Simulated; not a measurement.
# The cost of calculations on GdIr3

The system is a crystal of composition GdIr3. A relaxation of cell and atoms at the r²SCAN level (4 atoms, 12×12×12 k mesh) needed 5.6 min, on 1 thread of an Arm Neoverse V1.

Starting cell: 4 atoms, space group Pm-3m, edges of 4.056 Å, angles of 90°, 16.69 Å³ per atom. Relaxations of cell and atoms, run with an electronic-structure code. Further output: populations. Settings: a 12×12×12 k mesh; spin-polarised.

| Method | Basis | Relaxed volume (Å³/atom) | Gap (eV) | Net moment (μB) | Wall time | Hardware | Notes |
| --- | --- | --- | --- | --- | --- | --- | --- |
| PBE | PAW, 420 eV | 16.87 | none | 6.81 | 2.8 min | 1 thread, Arm Neoverse V2 | also fields on a grid |
| r²SCAN | PAW, 500 eV | 16.60 | none | 6.94 | 5.6 min | 1 thread, Arm Neoverse V1 |  |

No cost ratio is given, since the runs differ in hardware and settings.

The r²SCAN run was launched with `dft run input.yaml --threads 1 --pin off --max-ram 2560MiB --backend cpu --events-out ev --progress --plain --runs-dir out`.

Times are wall-clock times, each measured once on a host shared with other jobs, which makes it rough. The program was a development build of December 2026, and later builds may differ in speed. With spin, its times can include a search for a lower state. Some runs may not have reached the lowest state. Results belong to these settings; their convergence is not shown here.
